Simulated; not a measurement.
# The cost of calculations on CH6BNSe

CH6BNSe (SMILES NBC[SeH]) has 10 atoms, and is taken here as neutral and with spin multiplicity 1. A run at the r²SCAN-D4/def2-SVP level (104 basis functions) took 1.8 s, on 2 threads of an Arm Neoverse V1. Every run below took under ten seconds.

Neighbour distances include: C–Se 1.99 Å, B–N 1.38 Å, B–C 1.59 Å, Se–H 1.44 Å. Single points, computed with an electronic-structure code. Hardware for each run: 2 threads of an Arm Neoverse V1.

| Method | Basis | Energy (hartree) | Wall time | Notes |
| --- | --- | --- | --- | --- |
| r²SCAN-D4 | def2-SVP (104 functions) | −2522.44955 | 1.8 s | no search from other starts |
| HF | STO-3G (39 functions) | −2492.61123 | 0.18 s |  |

No ratio is drawn from the two times, since the runs differ in settings.

The r²SCAN-D4/def2-SVP run was launched with `dft run input.yaml --threads 2 --pin off --max-ram 4350MiB --events-out events.jsonl --progress --plain --runs-dir runs`.

Each time is the wall time of a single run on a shared host, where other jobs can slow it. The times of the program are those of a development build of December 2026. Unless noted, its times include a search for a lower state from other starts. The results hold for the settings shown, and need not be converged.
